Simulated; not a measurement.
Timings for CH6Si: revPBE and PBE0

CH6Si has 8 atoms, and is taken here as neutral and with spin multiplicity 1. A geometry optimisation at the PBE0-D4/def2-SVP level (62 basis functions) needed 13 s, on 1 thread of an Arm Neoverse V1. Every run below took under a minute.

Neighbour distances at the start: Si–H 1.53 Å, C–H 1.10 to 1.11 Å. No bond of normal length joins SiH2 and CH4, which come within 2.43 Å. Geometry optimisation, computed with an electronic-structure code. Settings: def2-SVP (62 functions). PBE0-D4 took 13 s on 1 thread of an Arm Neoverse V1. Result: energy −330.82319 hartree, dipole 1.54 D.

Neighbour distances at the start: Si–H 1.54 Å, C–H 1.10 to 1.11 Å. No bond of normal length joins SiH2 and CH4, which come within 2.42 Å. Geometry optimisation, run with an electronic-structure code. Settings: def2-TZVP (104 functions). revPBE-D4 took 14 s on 2 threads of an Arm Neoverse V1. Result: energy −331.08969 hartree, dipole 1.52 D.

The PBE0-D4/def2-SVP run was launched with:
    dft run input.yaml --threads 1 --pin off --max-ram 2048MiB --backend cpu --events-out ev --progress --plain --runs-dir out

Each time is the wall time of a single run on a shared host, where other jobs can slow it. The program was a development build of December 2026, and later builds may differ in speed. Unless noted, its times include a search for a lower state from other starts. Results belong to these settings; their convergence is not shown here.
